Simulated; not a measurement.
# The cost of calculations on Lu2PdCu

The system is a crystal of composition Lu2PdCu. A relaxation of cell and atoms at the r²SCAN level (4 atoms, 12×12×12 k mesh) took 4.6 min, on 1 thread of an Arm Neoverse V1.

Starting cell: 4 atoms, space group Fm-3m, edges of 4.841 Å, angles of 60°, 20.06 Å³ per atom. Relaxations of cell and atoms, computed with an electronic-structure code. Settings: a 12×12×12 k mesh; no spin polarisation. Each run used 1 thread of an Arm Neoverse V1.
- PBE (plane waves to 420 eV with PAW): 1.7 min; relaxed volume 20.09 Å³/atom, no gap
- r²SCAN (plane waves to 500 eV with PAW): 4.6 min; relaxed volume 19.56 Å³/atom, no gap

No cost ratio is given, since the runs differ in settings.

The r²SCAN run was launched with `dft run input.yaml --threads 1 --pin off --max-ram 2560MiB --backend cpu --events-out ev --progress --plain --runs-dir out`.

Each time is the wall time of a single run on a shared host, where other jobs can slow it. The program was a development build of December 2026, and later builds may differ in speed. The results hold for the settings shown, and need not be converged.
